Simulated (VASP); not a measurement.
# The cost of calculations on TaNbZn2

The system is a crystal of composition TaNbZn2. A run at the r²SCAN level (4 atoms, 12×12×12 k mesh) finished in 13 min in VASP, with 1 MPI rank on an Intel Xeon.

Cell: 4 atoms, space group P4/mmm, edges of 4.018, 4.018 and 3.994 Å, angles of 90°, 16.12 Å³ per atom. Single points with forces, stress and fields on a grid, computed with VASP 6.6.1. Settings: a 12×12×12 k mesh; no spin polarisation.

| Method | Basis | Gap (eV) | Pressure (GPa) | Wall time | Hardware |
| --- | --- | --- | --- | --- | --- |
| PBE | PAW (Nb_sv, Ta_pv, Zn), 500 eV | none | 0.2 | 4.0 min | 1 MPI rank, AMD EPYC (Zen 5) |
| r²SCAN | PAW (Nb_sv, Ta_pv, Zn), 520 eV | none | −2.8 | 13 min | 1 MPI rank, Intel Xeon |

No cost ratio is given, since the runs differ in hardware and settings. The time of r²SCAN includes a first step with PBE, which took 3.0 min.

Each step of the r²SCAN run was launched with `mpirun -np 1 vasp_std > vasp.out`.

Each time is the wall time of a single run on a host shared with other jobs, which makes it rough. Results belong to these settings; their convergence is not shown here.
